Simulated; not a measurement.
# Timings for CH6ClSn: HF and r²SCAN

CH6ClSn has 9 atoms, and is taken here as neutral and with spin multiplicity 2. A geometry optimisation at the r²SCAN-D4/def2-SVP level (88 basis functions) finished in 12 s, on 4 threads of an Arm Neoverse V1. Every run below took under a minute.

Neighbour distances at the start: C–Cl 1.78 Å, Sn–H 1.73 Å, C–H 1.10 Å. No bond of normal length joins SnH3 and CH3Cl, which come within 3.61 Å. Geometry optimisation, computed with an electronic-structure code. Settings: def2-SVP (88 functions); unrestricted; core potential. r²SCAN-D4 took 12 s on 4 threads of an Arm Neoverse V1. Result: energy −715.98404 hartree, dipole 2.54 D.

Neighbour distances at the start: C–Cl 1.78 Å, Sn–H 1.72 Å, C–H 1.09 Å. No bond of normal length joins SnH3 and CH3Cl, which come within 3.62 Å. Geometry optimisation, run with an electronic-structure code. Settings: def2-SVP (88 functions); unrestricted; core potential. HF took 7.3 s on 2 threads of an Intel Xeon 6975P-C (Granite Rapids). Result: energy −713.97374 hartree, dipole 2.73 D.

The r²SCAN-D4 run was launched with `dft run input.yaml --threads 4 --pin off --max-ram 5120MiB --backend cpu --events-out ev --progress --plain --runs-dir out`.

Times are wall-clock times, each measured once on a host shared with other jobs, which makes it rough. The times of the program are those of a development build of December 2026. Unless noted, its times include a search for a lower state from other starts. The results hold for the settings shown, and need not be converged.
